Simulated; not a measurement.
# What HF and r²SCAN cost for K2GeAsH3

K2GeAsH3 has 7 atoms, and is taken here as neutral and with spin multiplicity 1. A run at the r²SCAN-D4/def2-SVP level (127 basis functions) finished in 6.0 s, on 2 threads of an Intel Xeon at 2.5 GHz (Skylake/Cascade Lake). Every run below took under ten seconds.

Neighbour distances include: Ge–As 2.46 Å, K–As 3.87 Å, K–Ge 3.29 to 3.54 Å, K–K 3.56 Å. Single points, run with an electronic-structure code. Each one ran with 2 threads of an Intel Xeon at 2.5 GHz (Skylake/Cascade Lake).

| Method | Basis | Energy (hartree) | Wall time | Notes |
| --- | --- | --- | --- | --- |
| r²SCAN-D4 | def2-SVP (127 functions) | −5513.75874 | 6.0 s | no search from other starts |
| HF | STO-3G (65 functions) | −5448.93379 | 1.8 s |  |

No cost ratio is given, since the runs differ in settings.

The r²SCAN-D4/def2-SVP run was launched with `dft run input.yaml --threads 2 --pin off --max-ram 4350MiB --events-out events.jsonl --progress --plain --runs-dir runs`.

Each time is the wall time of a single run on a host shared with other jobs, which makes it rough. The times of the program are those of a development build of December 2026. Unless noted, its times include a search for a lower state from other starts. Results belong to these settings; their convergence is not shown here.
